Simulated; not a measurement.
# What PBE and PBE0 cost for Zn3Se3

Zn3Se3 has 6 atoms, and is taken here as neutral and with spin multiplicity 3, which need not be its ground state. A run at the PBE0-D4/def2-SVP level (189 basis functions) took 44 s, on 4 threads of an Arm Neoverse V2.

Neighbour distances: Zn–Se 2.31 Å, Zn–Zn 2.85 Å. Single points, computed with an electronic-structure code. Settings: def2-SVP (189 functions); unrestricted; no search from other starts. Hardware for each run: 4 threads of an Arm Neoverse V2.

| Method | Energy (hartree) | Wall time | Notes |
| --- | --- | --- | --- |
| PBE-D4 | −12539.44576 | 11 s | started from an earlier run |
| r²SCAN-D4 | −12541.28414 | 26 s | started from an earlier run |
| PBE0-D4 | −12539.73754 | 44 s |  |

No ratio to PBE-D4 is drawn for r²SCAN-D4 or PBE0-D4, because of different settings or a start from an earlier run.

The PBE0-D4 run was launched with `dft run in.yaml --threads 4 --pin off --events-out ev --progress --plain --max-ram 4787MiB`.

Times are wall-clock times, each measured once on a host shared with other jobs, which makes it rough. The program was a development build of December 2026, and later builds may differ in speed. The results hold for the settings shown, and need not be converged.
